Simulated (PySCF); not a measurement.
# C2H10GeN2OSi: results and run times by method

C2H10GeN2OSi (SMILES CC(=O)N[SiH2][NH][GeH3]) has 17 atoms, and is taken here as neutral and with spin multiplicity 1. A TDDFT calculation at the PBE0/def2-SVPD level (245 basis functions) needed 87 s in PySCF, on 1 thread of an Arm Neoverse N1. Every run below took under five minutes.

Neighbour distances include: Ge–N 1.85 Å, Si–N 1.71 to 1.76 Å, C–O 1.22 Å, C–N 1.34 Å. TDDFT calculations with polarisability, computed with PySCF 2.14.0 (with in-house routines). Settings: density fitting. Each one ran with 1 thread of an Arm Neoverse N1.
- PBE0 (def2-SVPD, 245 functions; 6 singlets and 2 triplets): 87 s; lowest singlet excitation 5.73 eV, HOMO–LUMO gap 7.11 eV
- ωB97X (pcSseg-0, 103 functions; 3 singlets): 22 s; lowest singlet excitation 5.88 eV, HOMO–LUMO gap 11.77 eV

No ratio is drawn from the two times, since the runs differ in settings.

Each time is the wall time of a single run on a host shared with other jobs, which makes it rough. The results hold for the settings shown, and need not be converged.
